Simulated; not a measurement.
The cost of calculations on MoSi

MoSi has 2 atoms, and is taken here with a charge of +1 and with spin multiplicity 4, which need not be its ground state. A run at the CCSD(T)/def2-TZVPP level (98 basis functions) needed 38 s, on one NVIDIA H100 GPU and 2 threads of an AMD EPYC 7R13 (Zen 3).

Neighbour distances: Mo–Si 2.21 Å. Single points, computed with an electronic-structure code. Settings: core potential.

Method    Basis                      Energy (hartree)  Correlation energy (hartree)  Wall time  Hardware                                            Notes
PBE       def2-SVP (49 functions)    −357.04618        –                             19 s       1 thread, Arm Neoverse V2                           unrestricted
r²SCAN    def2-SVP (49 functions)    −357.17397        –                             67 s       1 thread, Arm Neoverse V2                           unrestricted; also forces
HF        def2-SVP (49 functions)    −356.05197        –                             4.6 s      1 thread, Arm Neoverse V2                           unrestricted
B3LYP     def2-SVP (49 functions)    −357.20641        –                             30 s       1 thread, Arm Neoverse V2                           unrestricted
BHLYP     def2-SVP (49 functions)    −357.06294        –                             26 s       1 thread, Arm Neoverse V2                           unrestricted
ωB97M-V   def2-SVP (49 functions)    −357.05612        –                             85 s       1 thread, Arm Neoverse V2                           unrestricted; also forces
PBE-QIDH  def2-SVP (49 functions)    −356.75700        –                             23 s       1 thread, Arm Neoverse V2                           9 frozen orbitals; unrestricted
MP2       def2-SVP (49 functions)    −356.31922        −0.33686                      8.5 s      1 thread, Arm Neoverse V2                           5 frozen orbitals; restricted open-shell; also forces
RPA@PBE   def2-SVP (49 functions)    −356.30755        −0.32379                      19 s       1 thread, Arm Neoverse V2                           9 frozen orbitals; unrestricted
CCSD      def2-SVP (49 functions)    −356.35882        −0.30685                      63 s       1 thread, Arm Neoverse V2                           no frozen orbitals; unrestricted
CCSD(T)   def2-SVP (49 functions)    −356.21969        −0.16772                      21 s       1 thread, Arm Neoverse V2                           9 frozen orbitals; unrestricted; also forces
CCSD(T)   def2-TZVPP (98 functions)  −356.38842        −0.21325                      38 s       1 × NVIDIA H100 + 2 threads, AMD EPYC 7R13 (Zen 3)  9 frozen orbitals; unrestricted

No ratio to PBE/def2-SVP is drawn for the higher levels, because of different hardware or settings or searches for a lower state. ⟨S²⟩ of the unrestricted determinant reaches 5.34, against 3.75 for a pure spin state. The T1 diagnostic reaches 0.100, so coupled cluster is less dependable here than usual. A busy host probably lengthened the run of CCSD(T)/def2-TZVPP.

The CCSD(T)/def2-TZVPP run was launched with:
    dft run in.yaml --threads 2 --pin off --events-out ev --progress --plain --max-ram 24576MiB --backend cuda --devices 0, --max-vram 18GiB

Each time is the wall time of a single run on a shared host, where other jobs can slow it. Other jobs may have used the GPU too. The program was a development build of December 2026, and later builds may differ in speed. Unless noted, its times include a search for a lower state from other starts. Results belong to these settings; their convergence is not shown here.
